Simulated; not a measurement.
# Timings for NbBr4: PBE, PBE0 and more

NbBr4 has 5 atoms, and is taken here with a charge of −1 and with spin multiplicity 1. A run at the PBE0-D4/def2-TZVPD level (268 basis functions) took 57 s, on 4 threads of an AMD EPYC 7B13 (Zen 3). Every run below took under a minute.

Neighbour distances: Nb–Br 2.43 Å. Single points, run with an electronic-structure code. Settings: def2-TZVPD (268 functions); no search from other starts; core potential. Each run used 4 threads of an AMD EPYC 7B13 (Zen 3).
- PBE-D4 (started from an earlier run): 4.5 s; energy −10352.38708 hartree
- HF (started from an earlier run): 24 s; energy −10346.34482 hartree, HOMO–LUMO gap 7.38 eV
- PBE0-D4: 57 s; energy −10352.71156 hartree, HOMO–LUMO gap 1.58 eV

No ratio to PBE-D4 is drawn for PBE0-D4, since the runs differ in settings. The highest filled level lies above zero in at least one run, where the extra charge is then held only by the finite basis.

The PBE0-D4 run was launched with `dft run in.yaml --threads 4 --pin off --events-out ev --progress --plain --max-ram 4787MiB`.

Each time is the wall time of a single run on a shared host, where other jobs can slow it. The times of the program are those of a development build of December 2026. Results belong to these settings; their convergence is not shown here.
